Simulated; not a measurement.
# What PBE and CCSD(T) cost for C2H6BNS

C2H6BNS has 11 atoms, and is taken here as neutral and with spin multiplicity 1. A run at the CCSD(T)/def2-TZVPP level (250 basis functions) finished in 1.9 min, on 4 threads of an Arm Neoverse V2. Every run below took under five minutes.

Neighbour distances include: C–S 1.82 Å, B–S 1.95 Å, C–N 1.33 Å, B–C 1.54 to 1.56 Å. Single points, computed with an electronic-structure code. Hardware for each run: 4 threads of an Arm Neoverse V2.

| Method | Basis | Energy (hartree) | Correlation energy (hartree) | HOMO–LUMO gap (eV) | Dipole (D) | Wall time | Notes |
| --- | --- | --- | --- | --- | --- | --- | --- |
| PBE-D4 | def2-TZVPP (250 functions) | −557.31199 | – | 3.51 | 3.76 | 2.2 s | also forces |
| r²SCAN-D4 | def2-TZVPP (250 functions) | −557.56587 | – | 3.90 | 3.84 | 4.3 s | also forces |
| PBE0-D4 | def2-TZVPP (250 functions) | −557.35915 | – | 5.53 | – | 2.5 s |  |
| ωB97M-V | def2-TZVPP (250 functions) | −557.58476 | – | 9.59 | 4.03 | 10 s | also forces |
| ωB97X-V | def2-TZVPP (250 functions) | −557.57290 | – | 9.85 | – | 6.5 s |  |
| B2PLYP | def2-TZVPP (250 functions) | −557.41072 | – | – | – | 4.7 s | 9 frozen orbitals |
| MP2 | def2-QZVPP (478 functions) | −556.85106 | −0.89081 | – | – | 19 s | 9 frozen orbitals |
| CCSD(T) | def2-TZVPP (250 functions) | −556.85570 | −0.91388 | – | – | 1.9 min | 9 frozen orbitals |

At the same numerical settings on the same kind of machine, r²SCAN-D4/def2-TZVPP took about 1.9 times as long as PBE-D4/def2-TZVPP, and ωB97M-V/def2-TZVPP about 4.4 times. No ratio to PBE-D4/def2-TZVPP is drawn for the other higher levels, since the runs differ in settings.

The CCSD(T)/def2-TZVPP run was launched with `dft run in.yaml --threads 4 --pin off --events-out ev --progress --plain --max-ram 10444MiB`.

Each time is the wall time of a single run on a shared host, where other jobs can slow it. The program was a development build of December 2026, and later builds may differ in speed. Unless noted, its times include a search for a lower state from other starts. Results belong to these settings; their convergence is not shown here.
